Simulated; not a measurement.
# Timings for C4H9GaS: r²SCAN, CCSD(T) and more

C4H9GaS (SMILES C=C[CH2][GaH][CH2]S) has 15 atoms, and is taken here as neutral and with spin multiplicity 1. A run at the CCSD(T)/def2-SVP level (151 basis functions) took 57 s, on 2 threads of an Intel Xeon at 2.7 GHz.

Neighbour distances include: Ga–C 2.00 to 2.01 Å, C–S 1.84 Å, C–C 1.35 to 1.49 Å, Ga–H 1.57 Å. Single points, run with an electronic-structure code. Each run used 2 threads of an Intel Xeon at 2.7 GHz.

| Method | Basis | Energy (hartree) | Correlation energy (hartree) | Wall time | Notes |
| --- | --- | --- | --- | --- | --- |
| MP2 | def2-TZVPP (340 functions) | −2478.60967 | −1.09081 | 17 s | 18 frozen orbitals |
| CCSD(T) | def2-SVP (151 functions) | −2477.95713 | −0.99774 | 57 s | 18 frozen orbitals |

No ratio is drawn from the two times, since the runs differ in settings.

Another geometry was used too. Neighbour distances include: Ga–C 2.07 Å, C–S 1.83 Å, C–C 1.32 to 1.49 Å, Ga–H 1.61 Å. Single point, computed with an electronic-structure code. Settings: def2-SVP (151 functions); no search from other starts. r²SCAN-D4 took 3.3 s on 2 threads of an Intel Xeon at 2.7 GHz. Result: energy −2480.21928 hartree, HOMO–LUMO gap 3.35 eV.

The CCSD(T)/def2-SVP run was launched with `dft run input.yaml --threads 2 --pin off --max-ram 5220MiB --events-out events.jsonl --progress --plain --runs-dir runs`.

Times are wall-clock times, each measured once on a host shared with other jobs, which makes it rough. The program was a development build of December 2026, and later builds may differ in speed. Unless noted, its times include a search for a lower state from other starts. The results hold for the settings shown, and need not be converged.
